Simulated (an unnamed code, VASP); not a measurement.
# YCl2: results and run times by method

The system is a slab of composition YCl2. A run at the r²SCAN level (3 atoms, 12×12×1 k mesh) finished in 6.1 min in VASP, with 1 MPI rank on an Intel Xeon.

Cell: 3 atoms, edges of 3.845, 3.845 and 19.375 Å, angles of 90°, 90° and 120°. Single points with forces and stress, run with VASP 6.6.1. Settings: a 12×12×1 k mesh; no spin polarisation. Hardware for each run: 1 MPI rank on an Intel Xeon.
- RPBE (plane waves to 400 eV with PAW (Cl, Y_sv)): 2.0 min; no gap, largest force 0.006 eV/Å
- r²SCAN (plane waves to 440 eV with PAW (Cl, Y_sv)): 6.1 min; no gap, largest force 0.259 eV/Å

No cost ratio is given, since the runs differ in settings. The time of r²SCAN includes a first step with PBE, which took 2.1 min.

Another structure of this composition, at the start: 3 atoms, edges of 3.796, 3.796 and 22.000 Å, angles of 90°, 90° and 120°. Relaxation of the atoms and part of the cell, computed with the unnamed code. Settings: plane waves to 500 eV with PAW; a 12×12×1 k mesh; no spin polarisation. r²SCAN result: no gap.

Each step of the r²SCAN (VASP) run was launched with `mpirun -np 1 vasp_std > vasp.out`.

Times are wall-clock times, each measured once on a host shared with other jobs, which makes it rough. The results hold for the settings shown, and need not be converged.
